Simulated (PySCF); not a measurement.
# The cost of calculations on CH6BrNOSi2

CH6BrNOSi2 (SMILES O=CN[SiH2][SiH2]Br) has 12 atoms, and is taken here as neutral and with spin multiplicity 1. An NMR calculation at the B3LYP/pcSseg-1 level (170 basis functions) needed 21 s in PySCF, on 1 thread of an Arm Neoverse V1. Every run below took under a minute.

Neighbour distances include: Si–Br 2.29 Å, Si–Si 2.31 Å, Si–N 1.78 Å, C–O 1.22 Å. NMR calculations, computed with PySCF 2.14.0 (with in-house routines). Settings: density fitting. Hardware for each run: 1 thread of an Arm Neoverse V1.
- B3LYP (pcSseg-1, 170 functions; also field gradients): 21 s; mean C shielding 11.3 ppm, mean H shielding 26.27 ppm, HOMO–LUMO gap 6.45 eV
- PBE0 (6-31G*, 122 functions): 21 s; mean C shielding 41.7 ppm, mean H shielding 26.86 ppm, HOMO–LUMO gap 7.02 eV

No cost ratio is given, since the runs differ in settings.

Times are wall-clock times, each measured once on a host shared with other jobs, which makes it rough. The results hold for the settings shown, and need not be converged.
